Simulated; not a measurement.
# Timings for C2H7InOS: PBE, CCSD(T) and more

C2H7InOS has 12 atoms, and is taken here with a charge of +1 and with spin multiplicity 2. A run at the CCSD(T)/def2-TZVPP level (283 basis functions) took 26 s, on one NVIDIA H100 GPU and 2 threads of an AMD EPYC 7R13 (Zen 3).

Neighbour distances include: In–S 2.37 Å, In–O 1.99 Å, In–C 2.13 Å, C–O 1.40 Å. Single points, computed with an electronic-structure code. Settings: unrestricted; core potential. Each one ran with one NVIDIA H100 GPU and 2 threads of an AMD EPYC 7R13 (Zen 3).

| Method | Basis | Energy (hartree) | Correlation energy (hartree) | Wall time | Notes |
| --- | --- | --- | --- | --- | --- |
| PBE-D4 | def2-TZVPP (283 functions) | −743.41887 | – | 7.5 s |  |
| r²SCAN-D4 | def2-TZVPP (283 functions) | −743.72910 | – | 11 s |  |
| B3LYP-D4 | def2-TZVPP (283 functions) | −743.86748 | – | 9.0 s |  |
| PBE0-D4 | def2-TZVPP (283 functions) | −743.44737 | – | 6.6 s |  |
| ωB97M-V | def2-TZVPP (283 functions) | −743.59661 | – | 12 s |  |
| B2PLYP | def2-TZVPP (283 functions) | −743.28095 | – | 9.0 s | 12 frozen orbitals |
| MP2 | def2-QZVPP (533 functions) | −742.48859 | −1.23765 | 18 s | 12 frozen orbitals |
| CCSD(T) | def2-TZVPP (283 functions) | −742.32113 | −1.09038 | 26 s | 12 frozen orbitals |

No ratio to PBE-D4/def2-TZVPP is drawn for the higher levels, because of different settings or searches for a lower state.

The CCSD(T)/def2-TZVPP run was launched with `dft run in.yaml --threads 2 --pin off --events-out ev --progress --plain --max-ram 32768MiB --backend cuda --devices 0, --max-vram 18GiB`.

Each time is the wall time of a single run on a host shared with other jobs, which makes it rough. Other jobs may have used the GPU too. The times of the program are those of a development build of December 2026. Unless noted, its times include a search for a lower state from other starts. Results belong to these settings; their convergence is not shown here.
